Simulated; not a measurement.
# The cost of calculations on C2H4Cl2Si

C2H4Cl2Si (SMILES Cl[Si]1(Cl)CC1) has 9 atoms, and is taken here as neutral and with spin multiplicity 1. A run at the CCSD(T)/def2-TZVPP level (244 basis functions) took 2.3 min, on 4 threads of an Arm Neoverse V1.

Neighbour distances: Si–Cl 2.03 Å, Si–C 1.81 Å, C–C 1.59 Å, C–H 1.09 Å. Single points, computed with an electronic-structure code. Each one ran with 4 threads of an Arm Neoverse V1.

| Method | Basis | Energy (hartree) | Correlation energy (hartree) | HOMO–LUMO gap (eV) | Dipole (D) | Wall time | Notes |
| --- | --- | --- | --- | --- | --- | --- | --- |
| LDA | def2-TZVPP (244 functions) | −1283.78413 | – | 4.84 | – | 1.4 s |  |
| revPBE-D4 | def2-TZVPP (244 functions) | −1288.42001 | – | 5.01 | – | 2.4 s |  |
| B97M-V | def2-TZVPP (244 functions) | −1288.34428 | – | 5.66 | – | 11 s |  |
| r²SCAN-D4 | def2-TZVPP (244 functions) | −1288.51910 | – | 5.54 | 1.39 | 6.5 s | also forces |
| HSE06-D4 | def2-TZVPP (244 functions) | −1288.11139 | – | 6.37 | – | 4.1 s |  |
| PBE0-D4 | def2-TZVPP (244 functions) | −1288.13850 | – | 7.15 | – | 3.9 s |  |
| r²SCAN0-D4 | def2-TZVPP (244 functions) | −1288.50266 | – | 7.50 | – | 6.5 s |  |
| B2PLYP | def2-TZVPP (244 functions) | −1288.19344 | – | – | – | 6.5 s | 17 frozen orbitals |
| MP2 | def2-QZVPP (444 functions) | −1287.06431 | −0.89936 | – | – | 22 s | 17 frozen orbitals |
| RPA@PBE | def2-TZVPP (244 functions) | −1287.44223 | −1.37162 | – | – | 6.0 s | 17 frozen orbitals |
| CCSD(T) | def2-TZVPP (244 functions) | −1287.04932 | −0.92234 | – | – | 2.3 min | 17 frozen orbitals |

At the same numerical settings on the same kind of machine, B2PLYP/def2-TZVPP took about 4.5 times as long as LDA/def2-TZVPP, RPA@PBE/def2-TZVPP about 4.1 times and CCSD(T)/def2-TZVPP about 95 times. No ratio to LDA/def2-TZVPP is drawn for r²SCAN-D4/def2-TZVPP or MP2/def2-QZVPP, since the runs differ in settings.

The CCSD(T)/def2-TZVPP run was launched with `dft run in.yaml --threads 4 --pin off --events-out ev --progress --plain --max-ram 10444MiB`.

Each time is the wall time of a single run on a shared host, where other jobs can slow it. The times of the program are those of a development build of December 2026. Unless noted, its times include a search for a lower state from other starts. The results hold for the settings shown, and need not be converged.
